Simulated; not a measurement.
The cost of calculations on C4H6N2O

C4H6N2O (SMILES CCc1ncon1) has 13 atoms, and is taken here as neutral and with spin multiplicity 1. A run at the r²SCAN-D4/def2-SVP level (128 basis functions) needed 2.2 s, on 2 threads of an Intel Xeon at 2.7 GHz. Every run below took under ten seconds.

Neighbour distances include: N–O 1.36 Å, C–O 1.33 Å, C–N 1.29 to 1.37 Å, C–C 1.48 to 1.53 Å. Single points, run with an electronic-structure code. Each run used 2 threads of an Intel Xeon at 2.7 GHz.

Method     Basis                     Energy (hartree)  Wall time  Notes
r²SCAN-D4  def2-SVP (128 functions)  −340.28198        2.2 s      no search from other starts
HF         STO-3G (41 functions)     −334.41878        0.41 s

No ratio is drawn from the two times, since the runs differ in settings.

The r²SCAN-D4/def2-SVP run was launched with:
    dft run input.yaml --threads 2 --pin off --max-ram 4350MiB --events-out events.jsonl --progress --plain --runs-dir runs

Each time is the wall time of a single run on a host shared with other jobs, which makes it rough. The times of the program are those of a development build of December 2026. Unless noted, its times include a search for a lower state from other starts. The results hold for the settings shown, and need not be converged.
